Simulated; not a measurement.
# Ge2SiH6: results and run times by method

Ge2SiH6 has 9 atoms, and is taken here as neutral and with spin multiplicity 1. A run at the CCSD(T)/def2-SVP level (112 basis functions) took 7.2 s, on 2 threads of an Intel Xeon 6975P-C (Granite Rapids). Every run below took under ten seconds.

Neighbour distances: Ge–Ge 2.87 Å, Ge–Si 2.34 to 2.45 Å, Ge–H 1.53 to 1.86 Å, Si–H 1.49 Å. Single points, computed with an electronic-structure code. Each run used 2 threads of an Intel Xeon 6975P-C (Granite Rapids).

| Method | Basis | Energy (hartree) | Correlation energy (hartree) | Wall time | Notes |
| --- | --- | --- | --- | --- | --- |
| MP2 | def2-TZVPP (222 functions) | −4443.76032 | −0.64403 | 4.2 s | 23 frozen orbitals |
| CCSD(T) | def2-SVP (112 functions) | −4443.10337 | −0.61956 | 7.2 s | 23 frozen orbitals |

No cost ratio is given, since the runs differ in settings.

The CCSD(T)/def2-SVP run was launched with `dft run input.yaml --threads 2 --pin off --max-ram 4350MiB --events-out events.jsonl --progress --plain --runs-dir runs`.

Each time is the wall time of a single run on a shared host, where other jobs can slow it. The program was a development build of December 2026, and later builds may differ in speed. Unless noted, its times include a search for a lower state from other starts. The results hold for the settings shown, and need not be converged.
